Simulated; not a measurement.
# BGeSiH: results and run times by method

BGeSiH has 4 atoms, and is taken here as neutral and with spin multiplicity 1. A run at the SC-NEVPT2(8,8)/cc-pVDZ level (64 basis functions) took 22 s, on 1 thread of an Arm Neoverse V2.

Neighbour distances include: Ge–Si 2.53 Å, B–Ge 2.01 Å, B–Si 1.92 Å, Ge–H 1.77 Å. Single points, computed with an electronic-structure code.

| Method | Basis | Energy (hartree) | Correlation energy (hartree) | Wall time | Hardware | Notes |
| --- | --- | --- | --- | --- | --- | --- |
| PBE | cc-pVTZ (121 functions) | −2391.34636 | – | 34 s | 1 thread, AMD EPYC 7R13 (Zen 3) | unrestricted |
| r²SCAN | cc-pVTZ (121 functions) | −2391.79375 | – | 67 s | 1 thread, AMD EPYC 7R13 (Zen 3) | unrestricted |
| HF | cc-pVTZ (121 functions) | −2389.45667 | – | 36 s | 1 thread, AMD EPYC 7R13 (Zen 3) | unrestricted |
| B3LYP | cc-pVTZ (121 functions) | −2391.90640 | – | 28 s | 1 thread, AMD EPYC 7R13 (Zen 3) | unrestricted |
| HSE06 | cc-pVTZ (121 functions) | −2391.41530 | – | 28 s | 1 thread, AMD EPYC 7R13 (Zen 3) | unrestricted |
| PBE0 | cc-pVTZ (121 functions) | −2391.42249 | – | 28 s | 1 thread, AMD EPYC 7R13 (Zen 3) | unrestricted |
| B2PLYP | cc-pVTZ (121 functions) | −2391.27819 | – | 41 s | 1 thread, AMD EPYC 7R13 (Zen 3) | 20 frozen orbitals; unrestricted |
| MP2 | cc-pVDZ (64 functions) | −2389.59739 | −0.22788 | 19 s | 1 thread, Arm Neoverse V2 | 20 frozen orbitals; unrestricted |
| RPA@PBE | cc-pVTZ (121 functions) | −2389.93830 | −0.52619 | 38 s | 1 thread, AMD EPYC 7R13 (Zen 3) | 20 frozen orbitals; unrestricted |
| SC-NEVPT2(8,8) | cc-pVDZ (64 functions) | −2389.59363 | – | 22 s | 1 thread, Arm Neoverse V2 | frozen core |

No ratio to PBE/cc-pVTZ is drawn for the higher levels, because of different hardware or settings or searches for a lower state. ⟨S²⟩ of the unrestricted determinant reaches 1.11, against 0.00 for a pure spin state.

The SC-NEVPT2(8,8)/cc-pVDZ run was launched with `dft run in.yaml --threads 1 --pin off --events-out ev --progress --plain --max-ram 2393MiB`.

Times are wall-clock times, each measured once on a host shared with other jobs, which makes it rough. The program was a development build of December 2026, and later builds may differ in speed. Unless noted, its times include a search for a lower state from other starts. The results hold for the settings shown, and need not be converged.
